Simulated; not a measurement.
What PBE and G₀W₀@PBE cost for PbI2

The system is a crystal of composition PbI2. A run at the G₀W₀@PBE level (3 atoms, 4×4×4 k mesh) finished in 84 s, on one NVIDIA H100 GPU and 2 threads of an AMD EPYC 7R13 (Zen 3). Every run below took under five minutes.

Cell: 3 atoms, space group Fm-3m, edges of 5.606 Å, angles of 60°, 41.53 Å³ per atom. Single points, computed with an electronic-structure code. Settings: no spin polarisation.

Method       Basis        k mesh  Gap (eV)  Pressure (GPa)  Wall time  Hardware                                            Notes
PBE          PAW, 420 eV  4×4×4   1.67      0.4             1.8 s      4 threads, Arm Neoverse N1                          also forces, stress and fields on a grid
r²SCAN       PAW, 500 eV  6×6×6   2.04      0.0             5.9 s      2 threads, Arm Neoverse V1                          also forces, stress and bands on a path
HF           PAW, 420 eV  4×4×4   7.76      3.7             1.7 min    2 threads, Arm Neoverse V1                          also forces, stress, bands on a path and fields on a grid
HSE06        PAW, 420 eV  4×4×4   2.39      −0.2            30 s       4 threads, Arm Neoverse N1                          also forces, stress and fields on a grid
PBE0         PAW, 420 eV  4×4×4   3.05      −0.2            96 s       2 threads, Arm Neoverse V1                          also forces, stress, bands on a path and fields on a grid
G₀W₀@PBE     PAW, 420 eV  4×4×4   2.53      –               84 s       1 × NVIDIA H100 + 2 threads, AMD EPYC 7R13 (Zen 3)  1325 empty bands; screening to 260 eV; contour deformation
G₀W₀@PBE0    PAW, 420 eV  4×4×4   3.05      –               98 s       1 × NVIDIA H100 + 2 threads, AMD EPYC 7R13 (Zen 3)  683 empty bands; screening to 180 eV; contour deformation
G₀W₀@r²SCAN  PAW, 500 eV  4×4×4   2.71      –               46 s       1 × NVIDIA H100 + 2 threads, AMD EPYC 7R13 (Zen 3)  683 empty bands; screening to 180 eV; contour deformation

At the same numerical settings on the same kind of machine, HSE06 took about 17 times as long as PBE. No ratio to PBE is drawn for the other higher levels, since the runs differ in hardware and settings. The gap is 0.72 eV wider with HSE06 than with PBE. The 2.53 eV of G₀W₀@PBE is a quasiparticle gap; its starting point has 1.67 eV. A busy host probably lengthened the run of G₀W₀@r²SCAN.

The starting cell is the same as above. Relaxation of cell and atoms, computed with an electronic-structure code. Further output: fields on a grid. Settings: plane waves to 420 eV with PAW; a 4×4×4 k mesh; no spin polarisation. HSE06 took 78 s on 2 threads of an Arm Neoverse V1. Result: relaxed volume 41.29 Å³/atom, gap 2.39 eV.

Starting cell: 3 atoms, space group Fm-3m, edges of 5.631 Å, angles of 60°, 42.09 Å³ per atom. Relaxations of cell and atoms, run with an electronic-structure code. Further output: fields on a grid. Settings: a 6×6×6 k mesh; no spin polarisation. Each one ran with 2 threads of an Arm Neoverse V1.

Method  Basis        Relaxed volume (Å³/atom)  Gap (eV)  Wall time
PBEsol  PAW, 420 eV  39.39                     1.58      8.9 s
r²SCAN  PAW, 500 eV  41.53                     2.04      18 s

No cost ratio is given, since the runs differ in settings.

The r²SCAN (relaxation) run was launched with:
    dft run input.yaml --threads 2 --pin off --max-ram 2211MiB --backend cpu --events-out ev --progress --plain --runs-dir out

Times are wall-clock times, each measured once on a shared host, where other jobs can slow it. Other jobs may have used the GPU too. The program was a development build of December 2026, and later builds may differ in speed. Gaps are read on the k mesh, which can miss the band edges. Results belong to these settings; their convergence is not shown here.
